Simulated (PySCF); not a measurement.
Timings for ThN8O2: BLYP, PBE0 and more

ThN8O2 has 11 atoms, and is taken here as neutral and with spin multiplicity 1. A run at the PBE0 level (227 basis functions) finished in 21 s in PySCF, on 4 threads of an Arm Neoverse V2, building on an earlier run.

Neighbour distances: Th–O 1.92 Å, Th–N 2.83 Å, N–N 1.10 Å. Single points with forces, run with PySCF 2.14.0. Settings: Th Stuttgart RSC 1997 with ECP60, O def2-SVP, N def2-SVP (227 functions); density fitting; started from an earlier run. Each run used 4 threads of an Arm Neoverse V2.

Method  Energy (hartree)  HOMO–LUMO gap (eV)  Wall time
BLYP    −995.77435        0.72                18 s
M06-L   −995.88897        0.83                31 s
PBE0    −995.20070        2.73                21 s
ωB97X   −995.71655        7.23                30 s

No ratio to BLYP is drawn for M06-L, PBE0 or ωB97X, because of a start from an earlier run.

The PBE0 run was launched with:
    OMP_NUM_THREADS=4 python run.py

Times are wall-clock times, each measured once on a shared host, where other jobs can slow it. Results belong to these settings; their convergence is not shown here.
